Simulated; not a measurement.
The cost of calculations on C4H5FO

C4H5FO (SMILES O=CC1CC1F) has 11 atoms, and is taken here as neutral and with spin multiplicity 1. A run at the CCSD(T)/def2-SVP level (109 basis functions) finished in 16 s, on 2 threads of an Arm Neoverse V1.

Neighbour distances: C–F 1.36 Å, C–O 1.21 Å, C–C 1.47 to 1.53 Å, C–H 1.09 to 1.12 Å. Single points, computed with an electronic-structure code. Hardware for each run: 2 threads of an Arm Neoverse V1.

Method   Basis                       Energy (hartree)  Correlation energy (hartree)  Wall time  Notes
MP2      def2-TZVPP (256 functions)  −329.89237        −1.12513                      6.9 s      6 frozen orbitals
CCSD(T)  def2-SVP (109 functions)    −329.34639        −0.96527                      16 s       6 frozen orbitals

No ratio is drawn from the two times, since the runs differ in settings.

Another geometry was used too. Neighbour distances: C–F 1.36 Å, C–O 1.20 Å, C–C 1.48 to 1.52 Å, C–H 1.08 to 1.11 Å. Single point, run with an electronic-structure code. Settings: def2-SVP (109 functions); no search from other starts. r²SCAN-D4 took 2.1 s on 2 threads of an Arm Neoverse V1. Result: energy −330.02717 hartree, HOMO–LUMO gap 4.50 eV.

The CCSD(T)/def2-SVP run was launched with:
    dft run input.yaml --threads 2 --pin off --max-ram 5220MiB --events-out events.jsonl --progress --plain --runs-dir runs

Times are wall-clock times, each measured once on a host shared with other jobs, which makes it rough. The times of the program are those of a development build of December 2026. Unless noted, its times include a search for a lower state from other starts. The results hold for the settings shown, and need not be converged.
